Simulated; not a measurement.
# Timings for C4H7NOSi: HF and r²SCAN

C4H7NOSi (SMILES NC1=CC(O)=C[SiH2]1) has 14 atoms, and is taken here as neutral and with spin multiplicity 1. A run at the r²SCAN-D4/def2-SVP level (137 basis functions) took 3.0 s, on 2 threads of an Intel Xeon at 2.7 GHz. Every run below took under ten seconds.

Neighbour distances include: Si–C 1.86 to 1.91 Å, C–O 1.36 Å, C–N 1.37 Å, C–C 1.35 to 1.45 Å. Single points, run with an electronic-structure code. Each run used 2 threads of an Intel Xeon at 2.7 GHz.
- r²SCAN-D4 (def2-SVP, 137 functions; no search from other starts): 3.0 s; energy −575.58562 hartree, HOMO–LUMO gap 3.09 eV
- HF (STO-3G, 46 functions): 0.43 s; energy −566.81865 hartree

No ratio is drawn from the two times, since the runs differ in settings.

The r²SCAN-D4/def2-SVP run was launched with `dft run input.yaml --threads 2 --pin off --max-ram 5220MiB --events-out events.jsonl --progress --plain --runs-dir runs`.

Times are wall-clock times, each measured once on a host shared with other jobs, which makes it rough. The program was a development build of December 2026, and later builds may differ in speed. Unless noted, its times include a search for a lower state from other starts. The results hold for the settings shown, and need not be converged.
